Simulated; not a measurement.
# CH3BClMg: results and run times by method

CH3BClMg (SMILES [MgH][CH]=[BH-]Cl) has 7 atoms, and is taken here with a charge of −1 and with spin multiplicity 1. A run at the r²SCAN-D4/def2-SVPD level (112 basis functions) took 2.1 s, on 2 threads of an Arm Neoverse V1.

Neighbour distances include: B–Cl 1.87 Å, Mg–C 2.03 Å, B–C 1.42 Å, Mg–H 1.93 Å. Single points, run with an electronic-structure code. Each run used 2 threads of an Arm Neoverse V1.

| Method | Basis | Energy (hartree) | Wall time | Notes |
| --- | --- | --- | --- | --- |
| r²SCAN-D4 | def2-SVPD (112 functions) | −724.72294 | 2.1 s | no search from other starts |
| HF | STO-3G (31 functions) | −715.03545 | 0.12 s |  |

No ratio is drawn from the two times, since the runs differ in settings.

The r²SCAN-D4/def2-SVPD run was launched with `dft run input.yaml --threads 2 --pin off --max-ram 4350MiB --events-out events.jsonl --progress --plain --runs-dir runs`.

Each time is the wall time of a single run on a host shared with other jobs, which makes it rough. The program was a development build of December 2026, and later builds may differ in speed. Unless noted, its times include a search for a lower state from other starts. Results belong to these settings; their convergence is not shown here.
